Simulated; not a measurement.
KZnH5S2O10 at 2 levels of theory: results, times and hardware

The system is a periodic cell of composition KZnH5S2O10. A run at the r²SCAN level (19 atoms, 5×4×3 k mesh) took 2.7 min, on 1 thread of an Arm Neoverse V1. Every run below took under five minutes.

Cell: 19 atoms, space group P1, edges of 4.641, 5.867 and 8.305 Å, angles of 103.3°, 99.5° and 95.5°, 11.31 Å³ per atom. Single points with forces, stress, populations and field gradients, run with an electronic-structure code. Settings: a 5×4×3 k mesh; no spin polarisation. Each run used 1 thread of an Arm Neoverse V1.

Method  Basis        Gap (eV)  Pressure (GPa)  Largest force (eV/Å)  Wall time
PBE     PAW, 420 eV  4.80      1.0             0.437                 84 s
r²SCAN  PAW, 500 eV  5.44      −3.8            0.633                 2.7 min

No ratio is drawn from the two times, since the runs differ in settings.

The r²SCAN run was launched with:
    dft run input.yaml --threads 1 --pin off --max-ram 2560MiB --backend cpu --events-out ev --progress --plain --runs-dir out

Times are wall-clock times, each measured once on a shared host, where other jobs can slow it. The program was a development build of December 2026, and later builds may differ in speed. Gaps are read on the k mesh, which can miss the band edges. Results belong to these settings; their convergence is not shown here.
